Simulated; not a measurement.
# What HF and r²SCAN cost for Si2OClF

Si2OClF (SMILES O=[Si+][Si](F)Cl) has 5 atoms, and is taken here with a charge of +1 and with spin multiplicity 2. A run at the r²SCAN-D4/def2-SVP level (82 basis functions) needed 2.5 s, on 1 thread of an Intel Xeon 6975P-C (Granite Rapids).

Neighbour distances: Si–Cl 1.95 Å, Si–Si 2.29 Å, Si–F 1.60 Å, Si–O 1.50 Å. Single points, run with an electronic-structure code. Settings: unrestricted. Each one ran with 1 thread of an Intel Xeon 6975P-C (Granite Rapids).
- r²SCAN-D4 (def2-SVP, 82 functions; no search from other starts): 2.5 s; energy −1213.34755 hartree
- HF (STO-3G, 37 functions): 1.5 s; energy −1197.44231 hartree

No cost ratio is given, since the runs differ in settings. ⟨S²⟩ of the unrestricted determinant reaches 1.35, against 0.75 for a pure spin state.

The r²SCAN-D4/def2-SVP run was launched with `dft run input.yaml --threads 1 --pin off --max-ram 2610MiB --events-out events.jsonl --progress --plain --runs-dir runs`.

Each time is the wall time of a single run on a shared host, where other jobs can slow it. The program was a development build of December 2026, and later builds may differ in speed. Unless noted, its times include a search for a lower state from other starts. Results belong to these settings; their convergence is not shown here.
